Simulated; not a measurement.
# C6H9F2: results and run times by method

C6H9F2 (SMILES C[C+](C)C=CC(F)F) has 17 atoms, and is taken here with a charge of +1 and with spin multiplicity 1. A run at the CCSD(T)/def2-SVP level (157 basis functions) finished in 64 s, on 4 threads of an Arm Neoverse V1.

Neighbour distances: C–F 1.34 Å, C–C 1.36 to 1.50 Å, C–H 1.09 to 1.11 Å. Single points, computed with an electronic-structure code. Each one ran with 4 threads of an Arm Neoverse V1.
- MP2 (def2-TZVPP, 374 functions; 8 frozen orbitals): 14 s; energy −432.66734 hartree, correlation energy −1.45103 hartree
- CCSD(T) (def2-SVP, 157 functions; 8 frozen orbitals): 64 s; energy −431.96905 hartree, correlation energy −1.25991 hartree

No cost ratio is given, since the runs differ in settings.

Another geometry was used too. Neighbour distances: C–F 1.35 Å, C–C 1.35 to 1.51 Å, C–H 1.08 to 1.10 Å. Single point, run with an electronic-structure code. Settings: def2-SVP (157 functions); no search from other starts. r²SCAN-D4 took 2.0 s on 4 threads of an Arm Neoverse V1. Result: energy −432.86966 hartree.

The CCSD(T)/def2-SVP run was launched with `dft run input.yaml --threads 4 --pin off --max-ram 7830MiB --events-out events.jsonl --progress --plain --runs-dir runs`.

Each time is the wall time of a single run on a host shared with other jobs, which makes it rough. The times of the program are those of a development build of December 2026. Unless noted, its times include a search for a lower state from other starts. The results hold for the settings shown, and need not be converged.
